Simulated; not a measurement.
# Timings for CH4BNS: PBE, CCSD(T) and more

CH4BNS has 8 atoms, and is taken here as neutral and with spin multiplicity 1. A run at the CCSD(T)/def2-TZVPP level (191 basis functions) needed 48 s, on 2 threads of an Arm Neoverse V2. Every run below took under a minute.

Neighbour distances include: B–S 1.84 Å, C–N 1.22 Å, B–C 1.42 Å, S–H 1.35 to 1.36 Å. Single points, computed with an electronic-structure code. Settings: def2-TZVPP (191 functions). Hardware for each run: 2 threads of an Arm Neoverse V2.

| Method | Energy (hartree) | Correlation energy (hartree) | HOMO–LUMO gap (eV) | Wall time | Notes |
| --- | --- | --- | --- | --- | --- |
| PBE-D4 | −517.96622 | – | – | 1.8 s |  |
| r²SCAN-D4 | −518.18798 | – | – | 3.8 s |  |
| B3LYP-D4 | −518.31944 | – | – | 2.6 s |  |
| PBE0-D4 | −517.99953 | – | 4.25 | 2.3 s |  |
| ωB97M-V | −518.20371 | – | – | 8.0 s |  |
| CCSD(T) | −517.54095 | −0.72321 | – | 48 s | 8 frozen orbitals |

At the same numerical settings on the same kind of machine, r²SCAN-D4 took about 2.1 times as long as PBE-D4, ωB97M-V about 4.6 times and CCSD(T) about 27 times.

The CCSD(T) run was launched with `dft run in.yaml --threads 2 --pin off --events-out ev --progress --plain --max-ram 4352MiB`.

Each time is the wall time of a single run on a shared host, where other jobs can slow it. The program was a development build of December 2026, and later builds may differ in speed. Unless noted, its times include a search for a lower state from other starts. Results belong to these settings; their convergence is not shown here.
